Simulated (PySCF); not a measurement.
What CAM-B3LYP and PBE0 cost for C3H12GeOSi

C3H12GeOSi (SMILES CC(C)[SiH2][O][GeH3]) has 18 atoms, and is taken here as neutral and with spin multiplicity 1. An NMR calculation at the PBE0/pcSseg-1 level (193 basis functions) finished in 81 s in PySCF, on 1 thread of an Intel Xeon at 2.5 GHz. Every run below took under five minutes.

Neighbour distances include: Ge–O 1.77 Å, Si–O 1.66 Å, Si–C 1.89 Å, C–C 1.53 Å. TDDFT calculation with polarisability, computed with PySCF 2.14.0 (with in-house routines). Settings: def2-SVPD (241 functions); density fitting; continuum solvent, tetrahydrofuran. CAM-B3LYP (6 singlets) took 1.9 min on 1 thread of an Intel Xeon at 2.5 GHz. Result: lowest singlet excitation 6.70 eV, HOMO–LUMO gap 9.79 eV.

The geometry is the same as above. NMR calculation, run with PySCF 2.14.0 (with in-house routines). Settings: pcSseg-1 (193 functions); density fitting; continuum solvent, tetrahydrofuran. PBE0 took 81 s on 1 thread of an Intel Xeon at 2.5 GHz. Result: mean C shielding 166.0 ppm, mean H shielding 28.52 ppm, HOMO–LUMO gap 7.81 eV.

Each time is the wall time of a single run on a host shared with other jobs, which makes it rough. The results hold for the settings shown, and need not be converged.
